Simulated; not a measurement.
# The cost of calculations on C3H9BrSi2

C3H9BrSi2 (SMILES C=CC[SiH2][SiH2]Br) has 15 atoms, and is taken here as neutral and with spin multiplicity 1. A run at the r²SCAN-D4/def2-SVP level (155 basis functions) took 2.6 s, on 4 threads of an Arm Neoverse V1. Every run below took under ten seconds.

Neighbour distances include: Si–Br 2.24 Å, Si–Si 2.31 Å, Si–C 1.91 Å, C–C 1.32 to 1.49 Å. Single points, computed with an electronic-structure code. Each run used 4 threads of an Arm Neoverse V1.

| Method | Basis | Energy (hartree) | Wall time | Notes |
| --- | --- | --- | --- | --- |
| r²SCAN-D4 | def2-SVP (155 functions) | −3272.17890 | 2.6 s | no search from other starts |
| HF | STO-3G (60 functions) | −3233.36600 | 0.30 s |  |

No ratio is drawn from the two times, since the runs differ in settings.

The r²SCAN-D4/def2-SVP run was launched with `dft run input.yaml --threads 4 --pin off --max-ram 7830MiB --events-out events.jsonl --progress --plain --runs-dir runs`.

Times are wall-clock times, each measured once on a shared host, where other jobs can slow it. The times of the program are those of a development build of December 2026. Unless noted, its times include a search for a lower state from other starts. Results belong to these settings; their convergence is not shown here.
